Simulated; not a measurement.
How long does CCSD(T) take for InB2NH5Cl?

InB2NH5Cl (SMILES [BH2][In]([Cl])[BH]N) has 10 atoms, and is taken here as neutral and with spin multiplicity 1. A run at the CCSD(T)/def2-TZVPP level (255 basis functions) took 3.6 min, on 4 threads of an Arm Neoverse V2.

Neighbour distances include: In–Cl 2.42 Å, In–B 2.24 to 2.26 Å, B–N 1.38 Å, N–H 1.01 Å. Single points, run with an electronic-structure code. Settings: core potential. Hardware for each run: 4 threads of an Arm Neoverse V2.

Method        Basis                       Energy (hartree)  Correlation energy (hartree)  HOMO–LUMO gap (eV)  Dipole (D)  Wall time  Notes
BLYP-D4       def2-TZVPP (255 functions)  −757.81571        –                             2.46                –           2.5 s
revPBE-D4     def2-TZVPP (255 functions)  −757.84740        –                             2.49                –           2.2 s
B97M-V        def2-TZVPP (255 functions)  −757.78884        –                             2.95                –           9.0 s
r²SCAN-D4     def2-TZVPP (255 functions)  −757.86953        –                             2.99                3.02        5.5 s      also forces
CAM-B3LYP-D4  def2-TZVPP (255 functions)  −757.83393        –                             6.82                –           3.8 s
HSE06-D4      def2-TZVPP (255 functions)  −757.59451        –                             3.70                –           3.5 s
PBE0-D4       def2-TZVPP (255 functions)  −757.61085        –                             4.47                –           3.1 s
B2PLYP        def2-TZVPP (255 functions)  −757.45365        –                             –                   –           6.0 s      12 frozen orbitals
MP2           def2-QZVPP (473 functions)  −756.68957        −1.12359                      –                   –           21 s       12 frozen orbitals
RPA@PBE       def2-TZVPP (255 functions)  −756.91731        −1.43207                      –                   –           5.5 s      12 frozen orbitals
CCSD(T)       def2-TZVPP (255 functions)  −756.51186        −0.96479                      –                   –           3.6 min    12 frozen orbitals

On like hardware and at like settings, B2PLYP/def2-TZVPP took about 2.4 times as long as BLYP-D4/def2-TZVPP, RPA@PBE/def2-TZVPP about 2.2 times and CCSD(T)/def2-TZVPP about 86 times. No ratio to BLYP-D4/def2-TZVPP is drawn for r²SCAN-D4/def2-TZVPP or MP2/def2-QZVPP, since the runs differ in settings.

The CCSD(T)/def2-TZVPP run was launched with:
    dft run in.yaml --threads 4 --pin off --events-out ev --progress --plain --max-ram 10444MiB

Times are wall-clock times, each measured once on a shared host, where other jobs can slow it. The program was a development build of December 2026, and later builds may differ in speed. Unless noted, its times include a search for a lower state from other starts. The results hold for the settings shown, and need not be converged.
